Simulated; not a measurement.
# How long does HSE06 take for La2TiZnO6?

The system is a crystal of composition La2TiZnO6. A run at the HSE06 level (20 atoms, 4×4×2 k mesh) needed 3.1 min, on one NVIDIA H100 GPU and 2 threads of an AMD EPYC 7R13 (Zen 3). Every run below took under five minutes.

Cell: 20 atoms, space group P2_1/c, edges of 5.568, 5.630 and 9.650 Å, angles of 90°, 125.2° and 90°, 12.36 Å³ per atom. Single points with forces, stress and bands on a path, run with an electronic-structure code. Settings: no spin polarisation. Hardware for each run: one NVIDIA H100 GPU and 2 threads of an AMD EPYC 7R13 (Zen 3).
- PBE (plane waves to 420 eV with PAW; 6×4×4 mesh): 44 s; gap 2.96 eV, pressure 3.5 GPa, largest force 0.122 eV/Å
- r²SCAN (plane waves to 500 eV with PAW; 6×4×4 mesh; also fields on a grid): 13 s; gap 3.36 eV, pressure 0.0 GPa, largest force 0.002 eV/Å
- HSE06 (plane waves to 420 eV with PAW; 4×4×2 mesh): 3.1 min; gap 4.69 eV, pressure −1.3 GPa, largest force 0.258 eV/Å
- PBE0 (plane waves to 420 eV with PAW; 4×4×2 mesh): 3.6 min; gap 5.44 eV, pressure −1.3 GPa, largest force 0.256 eV/Å

No ratio to PBE is drawn for r²SCAN, HSE06 or PBE0, since the runs differ in settings.

Starting cell: 20 atoms, space group P2_1/c, edges of 5.592, 5.712 and 9.710 Å, angles of 90°, 125.1° and 90°, 12.68 Å³ per atom. Relaxations of cell and atoms, computed with an electronic-structure code. Settings: a 6×4×4 k mesh; no spin polarisation. Hardware for each run: 8 threads of an Intel Xeon 6975P-C (Granite Rapids).
- PBE-D3(BJ) (plane waves to 420 eV with PAW): 58 s; relaxed volume 12.40 Å³/atom, gap 2.97 eV
- r²SCAN (plane waves to 500 eV with PAW): 84 s; relaxed volume 12.36 Å³/atom, gap 3.36 eV

No ratio is drawn from the two times, since the runs differ in settings.

The r²SCAN (relaxation) run was launched with `dft run input.yaml --threads 8 --pin off --max-ram 22528MiB --backend cpu --events-out ev --progress --plain --runs-dir out`.

Each time is the wall time of a single run on a host shared with other jobs, which makes it rough. Other jobs may have used the GPU too. The times of the program are those of a development build of December 2026. Gaps are read on the k mesh, which can miss the band edges. Results belong to these settings; their convergence is not shown here.
